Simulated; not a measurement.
# CH4FSi2 at 2 levels of theory: results, times and hardware

CH4FSi2 has 8 atoms, and is taken here with a charge of +1 and with spin multiplicity 1. A run at the CCSD(T)/def2-TZVP level (160 basis functions) took 27 s, on 2 threads of an Arm Neoverse V1. Every run below took under a minute.

Neighbour distances: Si–F 1.81 to 1.91 Å, Si–C 1.86 to 1.90 Å, Si–H 1.48 Å, C–H 1.11 Å. Single points, run with an electronic-structure code. Each run used 2 threads of an Arm Neoverse V1.

| Method | Basis | Energy (hartree) | Correlation energy (hartree) | HOMO–LUMO gap (eV) | Wall time | Notes |
| --- | --- | --- | --- | --- | --- | --- |
| PBE0 | def2-TZVPD (199 functions) | −718.76311 | – | 4.68 | 6.3 s | also forces |
| CCSD(T) | def2-TZVP (160 functions) | −718.01197 | −0.66951 | – | 27 s | 12 frozen orbitals |

No ratio is drawn from the two times, since the runs differ in settings.

The CCSD(T)/def2-TZVP run was launched with `dft run input.yaml --threads 2 --pin off --max-ram 4350MiB --events-out events.jsonl --progress --plain --runs-dir runs`.

Each time is the wall time of a single run on a host shared with other jobs, which makes it rough. The times of the program are those of a development build of December 2026. Unless noted, its times include a search for a lower state from other starts. The results hold for the settings shown, and need not be converged.
